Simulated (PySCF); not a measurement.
The cost of calculations on C2H9P3

C2H9P3 (SMILES CP(C)PP) has 14 atoms, and is taken here as neutral and with spin multiplicity 1. A TDDFT calculation at the PBE0/def2-SVPD level (184 basis functions) took 21 s in PySCF, on 1 thread of an Arm Neoverse V2.

Neighbour distances: P–P 2.16 to 2.19 Å, C–P 1.85 Å, P–H 1.39 to 1.40 Å, C–H 1.09 Å. TDDFT calculations with polarisability, computed with PySCF 2.14.0 (with in-house routines). Settings: density fitting. Hardware for each run: 1 thread of an Arm Neoverse V2.

Method  Basis                      Lowest singlet excitation (eV)  HOMO–LUMO gap (eV)  Wall time  Notes
PBE0    def2-SVPD (184 functions)  5.02                            6.07                21 s       6 singlets and 2 triplets
WP04    6-31G (75 functions)       5.23                            5.53                4.0 s      3 singlets and 5 triplets; Tamm–Dancoff

No ratio is drawn from the two times, since the runs differ in settings.

Each time is the wall time of a single run on a shared host, where other jobs can slow it. Results belong to these settings; their convergence is not shown here.
